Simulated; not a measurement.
# What PBE and HSE06 cost for SrZnAsF

The system is a crystal of composition SrZnAsF. A run at the HSE06 level (8 atoms, 4×4×2 k mesh) took 97 s, on 4 threads of an Arm Neoverse V1. Every run below took under five minutes.

Cell: 8 atoms, space group P4/nmm, edges of 4.099, 4.099 and 9.117 Å, angles of 90°, 19.15 Å³ per atom. Single points with forces, stress and bands on a path, computed with an electronic-structure code. Settings: no spin polarisation. Each run used 4 threads of an Arm Neoverse V1.
- PBE (plane waves to 420 eV with PAW; 6×6×4 mesh): 11 s; gap 0.71 eV, pressure 2.0 GPa, largest force 0.247 eV/Å
- r²SCAN (plane waves to 500 eV with PAW; 6×6×4 mesh): 13 s; gap 1.07 eV, pressure 0.0 GPa, largest force 0.001 eV/Å
- HSE06 (plane waves to 420 eV with PAW; 4×4×2 mesh; also fields on a grid): 97 s; gap 1.52 eV, pressure 1.0 GPa, largest force 0.107 eV/Å
- PBE0 (plane waves to 420 eV with PAW; 4×4×2 mesh): 85 s; gap 2.19 eV, pressure 0.8 GPa, largest force 0.099 eV/Å

No ratio to PBE is drawn for r²SCAN, HSE06 or PBE0, since the runs differ in settings.

Starting cell: 8 atoms, space group P4/nmm, edges of 4.138, 4.138 and 9.207 Å, angles of 90°, 19.70 Å³ per atom. Relaxation of cell and atoms, run with an electronic-structure code. Further output: fields on a grid. Settings: plane waves to 500 eV with PAW; a 6×6×4 k mesh; no spin polarisation. r²SCAN took 70 s on 4 threads of an Arm Neoverse V1. Result: relaxed volume 19.15 Å³/atom, gap 1.07 eV.

The HSE06 run was launched with `dft run input.yaml --threads 4 --pin off --max-ram 5529MiB --backend cpu --events-out ev --progress --plain --runs-dir out`.

Each time is the wall time of a single run on a shared host, where other jobs can slow it. The program was a development build of December 2026, and later builds may differ in speed. Gaps are read on the k mesh, which can miss the band edges. Results belong to these settings; their convergence is not shown here.
